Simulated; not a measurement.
The cost of calculations on KBNH3

KBNH3 has 6 atoms, and is taken here as neutral and with spin multiplicity 1. A run at the r²SCAN-D4/def2-SVP level (67 basis functions) took 2.7 s, on 1 thread of an Arm Neoverse V1. Every run below took under ten seconds.

Neighbour distances include: K–N 3.32 Å, K–B 2.87 Å, B–N 1.32 Å, K–H 1.85 to 2.81 Å. Single points, computed with an electronic-structure code. Each run used 1 thread of an Arm Neoverse V1.

Method     Basis                    Energy (hartree)  Wall time  Notes
r²SCAN-D4  def2-SVP (67 functions)  −680.97671        2.7 s      no search from other starts
HF         STO-3G (26 functions)    −672.73543        0.14 s

No ratio is drawn from the two times, since the runs differ in settings.

The r²SCAN-D4/def2-SVP run was launched with:
    dft run input.yaml --threads 1 --pin off --max-ram 2610MiB --events-out events.jsonl --progress --plain --runs-dir runs

Times are wall-clock times, each measured once on a shared host, where other jobs can slow it. The program was a development build of December 2026, and later builds may differ in speed. Unless noted, its times include a search for a lower state from other starts. The results hold for the settings shown, and need not be converged.
